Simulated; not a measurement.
CH4BNSi at 7 levels of theory: results, times and hardware

CH4BNSi has 8 atoms, and is taken here with a charge of +1 and with spin multiplicity 2. A run at the MP2/def2-QZVPP level (361 basis functions) took 3.3 min, on 2 threads of an Arm Neoverse N1.

Neighbour distances include: Si–C 1.85 Å, B–Si 2.01 Å, C–N 1.15 Å, Si–H 1.49 Å. Single points, run with an electronic-structure code. Settings: unrestricted. Each one ran with 2 threads of an Arm Neoverse N1.

Method     Basis                       Energy (hartree)  Correlation energy (hartree)  Wall time  Notes
PBE-D4     def2-TZVPP (191 functions)  −408.89530        –                             15 s
r²SCAN-D4  def2-TZVPP (191 functions)  −409.09986        –                             30 s
B3LYP-D4   def2-TZVPP (191 functions)  −409.23599        –                             16 s
PBE0-D4    def2-TZVPP (191 functions)  −408.92191        –                             15 s
ωB97M-V    def2-TZVPP (191 functions)  −409.11577        –                             51 s
B2PLYP     def2-TZVPP (191 functions)  −408.97172        –                             31 s       8 frozen orbitals
MP2        def2-TZVPP (191 functions)  −408.40377        −0.51238                      34 s       8 frozen orbitals
MP2        def2-QZVPP (361 functions)  −408.45220        −0.54667                      3.3 min    8 frozen orbitals

No ratio to PBE-D4/def2-TZVPP is drawn for the higher levels, because of different settings or searches for a lower state.

The MP2/def2-QZVPP run was launched with:
    dft run in.yaml --threads 2 --pin off --events-out ev --progress --plain --max-ram 4352MiB

Each time is the wall time of a single run on a shared host, where other jobs can slow it. The program was a development build of December 2026, and later builds may differ in speed. Unless noted, its times include a search for a lower state from other starts. Results belong to these settings; their convergence is not shown here.
